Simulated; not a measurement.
# The cost of calculations on CHGeNaSi

CHGeNaSi has 5 atoms, and is taken here as neutral and with spin multiplicity 1. A run at the CCSD(T)/def2-TZVP level (154 basis functions) finished in 58 s, on 2 threads of an Intel Xeon at 2.5 GHz (Skylake/Cascade Lake). Every run below took under a minute.

Neighbour distances include: Ge–Si 2.42 Å, Na–Ge 2.74 Å, Ge–C 1.96 Å, Si–C 1.79 Å. Single points, computed with an electronic-structure code. Hardware for each run: 2 threads of an Intel Xeon at 2.5 GHz (Skylake/Cascade Lake).

| Method | Basis | Energy (hartree) | Correlation energy (hartree) | HOMO–LUMO gap (eV) | Dipole (D) | Wall time | Notes |
| --- | --- | --- | --- | --- | --- | --- | --- |
| PBE0 | def2-TZVPD (178 functions) | −2566.93961 | – | 2.88 | 8.71 | 12 s | also forces |
| CCSD(T) | def2-TZVP (154 functions) | −2565.28307 | −0.72315 | – | – | 58 s | 16 frozen orbitals |

No ratio is drawn from the two times, since the runs differ in settings.

Another geometry was used too. Neighbour distances include: Ge–Si 2.39 Å, Na–Ge 2.69 Å, Ge–C 1.89 Å, Si–C 1.81 Å. Single point, run with an electronic-structure code. Settings: def2-SVP (84 functions); no search from other starts. r²SCAN-D4 took 2.6 s on 2 threads of an Intel Xeon at 2.5 GHz (Skylake/Cascade Lake). Result: energy −2566.92313 hartree.

The CCSD(T)/def2-TZVP run was launched with `dft run input.yaml --threads 2 --pin off --max-ram 4350MiB --events-out events.jsonl --progress --plain --runs-dir runs`.

Each time is the wall time of a single run on a shared host, where other jobs can slow it. The times of the program are those of a development build of December 2026. Unless noted, its times include a search for a lower state from other starts. Results belong to these settings; their convergence is not shown here.
